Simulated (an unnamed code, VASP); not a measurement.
# What r²SCAN cost for RhCdCl5

The system is a crystal of composition RhCdCl5. A relaxation of cell and atoms at the r²SCAN+rVV10 level (7 atoms, 6×6×6 k mesh) took 2.2 min in the unnamed code, on 4 threads of an Arm Neoverse V1.

Starting cell: 7 atoms, space group Immm, edges of 6.844 Å, angles of 141.8°, 107° and 85.5°, 26.18 Å³ per atom. Relaxation of cell and atoms, run with the unnamed code. Settings: plane waves to 500 eV with PAW; a 6×6×6 k mesh; no spin polarisation. r²SCAN+rVV10 took 2.2 min on 4 threads of an Arm Neoverse V1. Result: relaxed volume 26.35 Å³/atom, no gap.

The cell is the same as at the start above. Single point with forces and stress, run with VASP 6.6.1. Settings: plane waves to 500 eV with PAW (Cd, Cl, Rh_pv); a 6×6×6 k mesh; no spin polarisation; PBEsol. Result: no gap, pressure 0.2 GPa, largest force 0.037 eV/Å.

The r²SCAN+rVV10 run was launched with `dft run input.yaml --threads 4 --pin off --max-ram 4608MiB --backend cpu --events-out ev --progress --plain --runs-dir out`.

Times are wall-clock times, each measured once on a shared host, where other jobs can slow it. The unnamed code was a development build of December 2026, and later builds may differ in speed. The results hold for the settings shown, and need not be converged.
